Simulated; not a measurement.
C3H10InN at 4 levels of theory: results, times and hardware

C3H10InN (SMILES CC[CH2][InH][NH2]) has 15 atoms, and is taken here as neutral and with spin multiplicity 1. A run at the CCSD(T)/def2-SVP level (132 basis functions) took 40 s, on 2 threads of an Arm Neoverse V2.

Neighbour distances include: In–N 2.02 Å, In–C 2.17 Å, C–C 1.52 to 1.53 Å, In–H 1.73 Å. Single points, run with an electronic-structure code. Settings: core potential. Each one ran with 2 threads of an Arm Neoverse V2.

Method   Basis                       Energy (hartree)  Correlation energy (hartree)  HOMO–LUMO gap (eV)  Dipole (D)  Wall time  Notes
PBE0     def2-SVPD (192 functions)   −364.87842        –                             6.02                0.91        8.7 s      also forces
MP2      def2-TZVPP (314 functions)  −364.18788        −1.05026                      –                   –           12 s       8 frozen orbitals
CCSD(T)  def2-SVP (132 functions)    −363.72610        −0.79475                      –                   –           40 s       8 frozen orbitals

No ratio to PBE0/def2-SVPD is drawn for MP2/def2-TZVPP or CCSD(T)/def2-SVP, since the runs differ in settings.

Another geometry was used too. Neighbour distances include: In–N 2.04 Å, In–C 2.24 Å, C–C 1.52 Å, In–H 1.74 Å. Single point, run with an electronic-structure code. Settings: def2-SVP (132 functions); no search from other starts; core potential. r²SCAN-D4 took 3.0 s on 2 threads of an Arm Neoverse V2. Result: energy −365.03160 hartree, HOMO–LUMO gap 4.42 eV.

The CCSD(T)/def2-SVP run was launched with:
    dft run input.yaml --threads 2 --pin off --max-ram 6090MiB --events-out events.jsonl --progress --plain --runs-dir runs

Times are wall-clock times, each measured once on a host shared with other jobs, which makes it rough. The program was a development build of December 2026, and later builds may differ in speed. Unless noted, its times include a search for a lower state from other starts. The results hold for the settings shown, and need not be converged.
